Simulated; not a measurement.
# Al32SiH2O48Cl2: results and run times by method

The system is a slab of composition Al32SiH2O48Cl2. A run at the HSE06-D3(BJ) level (85 atoms, 1×1×1 k mesh) took 78 s, on 8 threads of an AMD EPYC 7R43 (Zen 3).

Cell: 85 atoms, edges of 9.518, 9.518 and 23.672 Å, angles of 90°, 90° and 120°. Single points, computed with an electronic-structure code. Settings: a 1×1×1 k mesh; no spin polarisation. Each run used 8 threads of an AMD EPYC 7R43 (Zen 3).
- PBE (plane waves to 420 eV with PAW; also forces): 8.0 s; gap 0.51 eV, largest force 6.438 eV/Å
- revPBE-D3(BJ) (plane waves to 420 eV with PAW; also forces): 5.8 s; gap 0.51 eV, largest force 6.510 eV/Å
- r²SCAN (plane waves to 500 eV with PAW; also forces): 28 s; gap 0.83 eV, largest force 7.241 eV/Å
- HSE06-D3(BJ) (plane waves to 420 eV with PAW): 78 s; gap 1.66 eV

No ratio to PBE is drawn for r²SCAN or HSE06-D3(BJ), since the runs differ in settings. The gap is 1.15 eV wider with HSE06-D3(BJ) than with PBE. The forces show that the atoms are well away from equilibrium.

The HSE06-D3(BJ) run was launched with `dft run input.yaml --threads 8 --pin off --max-ram 15360MiB --backend cpu --events-out ev --progress --plain --runs-dir out`.

Times are wall-clock times, each measured once on a host shared with other jobs, which makes it rough. The program was a development build of December 2026, and later builds may differ in speed. Gaps lie between the cell's highest filled and lowest empty level on the k mesh. The 1×1×1 mesh is coarse, and a denser one would cost more. Results belong to these settings; their convergence is not shown here.
